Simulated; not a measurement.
# Timings for GaNH3SeF2: r²SCAN, CCSD(T) and more

GaNH3SeF2 (SMILES [NH3+][Ga]([F])[Se]F) has 8 atoms, and is taken here with a charge of +1 and with spin multiplicity 1. A run at the CCSD(T)/def2-SVP level (121 basis functions) needed 31 s, on 2 threads of an Arm Neoverse V1. Every run below took under a minute.

Neighbour distances include: Ga–Se 2.29 Å, Se–F 1.79 Å, Ga–F 1.72 Å, Ga–N 2.01 Å. Single points, run with an electronic-structure code. Each one ran with 2 threads of an Arm Neoverse V1.

| Method | Basis | Energy (hartree) | Correlation energy (hartree) | HOMO–LUMO gap (eV) | Wall time | Notes |
| --- | --- | --- | --- | --- | --- | --- |
| PBE0 | def2-TZVPD (255 functions) | −4581.80002 | – | 4.88 | 16 s | also forces |
| MP2 | def2-TZVPP (231 functions) | −4579.31865 | −1.19627 | – | 8.4 s | 21 frozen orbitals |
| CCSD(T) | def2-SVP (121 functions) | −4578.26384 | −1.01609 | – | 31 s | 21 frozen orbitals |

No ratio to PBE0/def2-TZVPD is drawn for MP2/def2-TZVPP or CCSD(T)/def2-SVP, since the runs differ in settings.

Another geometry was used too. Neighbour distances include: Ga–Se 2.35 Å, Se–F 1.84 Å, Ga–F 1.74 Å, Ga–N 2.16 Å. Single point, run with an electronic-structure code. Settings: def2-SVP (121 functions); no search from other starts. r²SCAN-D4 took 2.7 s on 2 threads of an Arm Neoverse V1. Result: energy −4581.59134 hartree.

The CCSD(T)/def2-SVP run was launched with `dft run input.yaml --threads 2 --pin off --max-ram 4350MiB --events-out events.jsonl --progress --plain --runs-dir runs`.

Each time is the wall time of a single run on a host shared with other jobs, which makes it rough. The times of the program are those of a development build of December 2026. Unless noted, its times include a search for a lower state from other starts. The results hold for the settings shown, and need not be converged.
